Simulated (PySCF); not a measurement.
# CH13NSi5: results and run times by method

CH13NSi5 (SMILES CN[SiH]1[SiH2][SiH2][SiH2][SiH2]1) has 20 atoms, and is taken here as neutral and with spin multiplicity 1. An NMR calculation at the PBE0/pcSseg-1 level (219 basis functions) took 1.8 min in PySCF, on 1 thread of an Intel Xeon at 2.5 GHz.

Neighbour distances include: Si–Si 2.34 to 2.36 Å, Si–N 1.75 Å, C–N 1.45 Å, Si–H 1.50 Å. NMR calculations, computed with PySCF 2.14.0 (with in-house routines). Settings: pcSseg-1 (219 functions); density fitting. Each one ran with 1 thread of an Intel Xeon at 2.5 GHz.
- KT3: 2.4 min; mean C shielding 145.7 ppm, mean H shielding 28.21 ppm, HOMO–LUMO gap 4.13 eV
- PBE0 (continuum solvent, chloroform): 1.8 min; mean C shielding 149.6 ppm, mean H shielding 28.13 ppm, HOMO–LUMO gap 6.02 eV

No cost ratio is given, since the runs differ in settings.

Times are wall-clock times, each measured once on a shared host, where other jobs can slow it. The results hold for the settings shown, and need not be converged.
